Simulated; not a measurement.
# CH5AlOTe: results and run times by method

CH5AlOTe (SMILES C[Te][AlH][OH]) has 9 atoms, and is taken here as neutral and with spin multiplicity 1. A run at the CCSD(T)/def2-SVP level (97 basis functions) needed 6.3 s, on 2 threads of an Intel Xeon 6975P-C (Granite Rapids). Every run below took under ten seconds.

Neighbour distances include: Al–Te 2.51 Å, C–Te 2.19 Å, Al–O 1.71 Å, Al–H 1.58 Å. Single points, run with an electronic-structure code. Settings: core potential. Each one ran with 2 threads of an Intel Xeon 6975P-C (Granite Rapids).

| Method | Basis | Energy (hartree) | Correlation energy (hartree) | HOMO–LUMO gap (eV) | Dipole (D) | Wall time | Notes |
| --- | --- | --- | --- | --- | --- | --- | --- |
| PBE0 | def2-TZVPD (224 functions) | −626.70061 | – | 5.30 | 1.42 | 5.7 s | also forces |
| MP2 | def2-TZVPP (224 functions) | −625.67595 | −0.96608 | – | – | 4.2 s | 11 frozen orbitals |
| CCSD(T) | def2-SVP (97 functions) | −625.03970 | −0.57038 | – | – | 6.3 s | 11 frozen orbitals |

No ratio to PBE0/def2-TZVPD is drawn for MP2/def2-TZVPP or CCSD(T)/def2-SVP, since the runs differ in settings.

Another geometry was used too. Neighbour distances include: Al–Te 2.54 Å, C–Te 2.18 Å, Al–O 1.64 Å, Al–H 1.53 Å. Single point, run with an electronic-structure code. Settings: def2-SVP (97 functions); no search from other starts; core potential. r²SCAN-D4 took 1.3 s on 2 threads of an Intel Xeon 6975P-C (Granite Rapids). Result: energy −626.70246 hartree, HOMO–LUMO gap 3.79 eV.

The CCSD(T)/def2-SVP run was launched with `dft run input.yaml --threads 2 --pin off --max-ram 4350MiB --events-out events.jsonl --progress --plain --runs-dir runs`.

Each time is the wall time of a single run on a shared host, where other jobs can slow it. The times of the program are those of a development build of December 2026. Unless noted, its times include a search for a lower state from other starts. Results belong to these settings; their convergence is not shown here.
